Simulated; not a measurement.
Timings for SiSF2: r²SCAN, CCSD(T) and more

SiSF2 (SMILES F[Si](F)=S) has 4 atoms, and is taken here as neutral and with spin multiplicity 3, which need not be its ground state. A run at the CCSD(T)/def2-TZVPP level (146 basis functions) took 5.8 min, on 1 thread of an AMD EPYC (Zen 3). Every run below took under ten minutes.

Neighbour distances: Si–S 2.17 Å, Si–F 1.62 Å. Single points, computed with an electronic-structure code. Settings: unrestricted. Each run used 1 thread of an AMD EPYC (Zen 3).

Method   Basis                       Energy (hartree)  Correlation energy (hartree)  Dipole (D)  Wall time  Notes
PBE0     def2-TZVPD (169 functions)  −887.10195        –                             1.25        77 s       also forces
CCSD(T)  def2-TZVPP (146 functions)  −886.33357        −0.77798                      –           5.8 min    12 frozen orbitals

No cost ratio is given, since the runs differ in settings.

Another geometry was used too. Neighbour distances: Si–S 2.15 Å, Si–F 1.60 Å. Single point, computed with an electronic-structure code. Settings: def2-SVP (64 functions); unrestricted; no search from other starts. r²SCAN-D4 took 6.0 s on 1 thread of an AMD EPYC (Zen 3). Result: energy −886.91282 hartree.

The CCSD(T)/def2-TZVPP run was launched with:
    dft run input.yaml --threads 1 --pin off --max-ram 2610MiB --events-out events.jsonl --progress --plain --runs-dir runs

Each time is the wall time of a single run on a shared host, where other jobs can slow it. The times of the program are those of a development build of December 2026. Unless noted, its times include a search for a lower state from other starts. The results hold for the settings shown, and need not be converged.
